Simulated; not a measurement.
The cost of calculations on C3H7GaO

C3H7GaO has 12 atoms, and is taken here with a charge of +1 and with spin multiplicity 2. A run at the B3LYP5/cc-pVTZ-DK level (261 basis functions) took 42 s, on 4 threads of an Arm Neoverse V1. Every run below took under a minute.

Neighbour distances include: Ga–O 1.83 Å, Ga–C 1.95 to 2.38 Å, C–O 1.43 Å, C–C 1.54 Å. Single points with forces, run with an electronic-structure code. Settings: unrestricted. Hardware for each run: 4 threads of an Arm Neoverse V1.

Method         Basis                        Energy (hartree)  Wall time
r²SCAN-D3(BJ)  aug-cc-pVDZ (191 functions)  −2118.14273       36 s
B3LYP5         cc-pVTZ-DK (261 functions)   −2137.28173       42 s

No cost ratio is given, since the runs differ in settings.

The B3LYP5/cc-pVTZ-DK run was launched with:
    dft run in.yaml --threads 4 --pin off --events-out ev --progress --plain --max-ram 10444MiB

Each time is the wall time of a single run on a host shared with other jobs, which makes it rough. The times of the program are those of a development build of December 2026. Unless noted, its times include a search for a lower state from other starts. The results hold for the settings shown, and need not be converged.
